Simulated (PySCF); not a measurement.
What TPSSh and PBE0 cost for C2H5OS

C2H5OS (SMILES CC(O)[S-]) has 9 atoms, and is taken here with a charge of −1 and with spin multiplicity 1. An NMR calculation at the PBE0/pcSseg-1 level (100 basis functions) needed 4.1 s in PySCF, on 1 thread of an Arm Neoverse V2.

Neighbour distances include: C–S 1.81 Å, C–O 1.44 Å, C–C 1.52 Å, O–H 0.97 Å. NMR calculation, computed with PySCF 2.14.0 (with in-house routines). Settings: pcSseg-1 (100 functions); density fitting. PBE0 took 4.1 s on 1 thread of an Arm Neoverse V2. Result: mean C shielding 126.3 ppm, mean H shielding 29.52 ppm, HOMO–LUMO gap 5.90 eV.

The geometry is the same as above. Single point, run with PySCF 2.14.0 (with in-house routines). Settings: jun-cc-pV(T+d)Z (235 functions); density fitting. TPSSh-D3(BJ) took 20 s on 1 thread of an Arm Neoverse V2. Result: energy −552.78283 hartree, HOMO–LUMO gap 3.05 eV.

The highest filled level lies above zero in at least one run, where the extra charge is then held only by the finite basis.

Times are wall-clock times, each measured once on a host shared with other jobs, which makes it rough. Results belong to these settings; their convergence is not shown here.
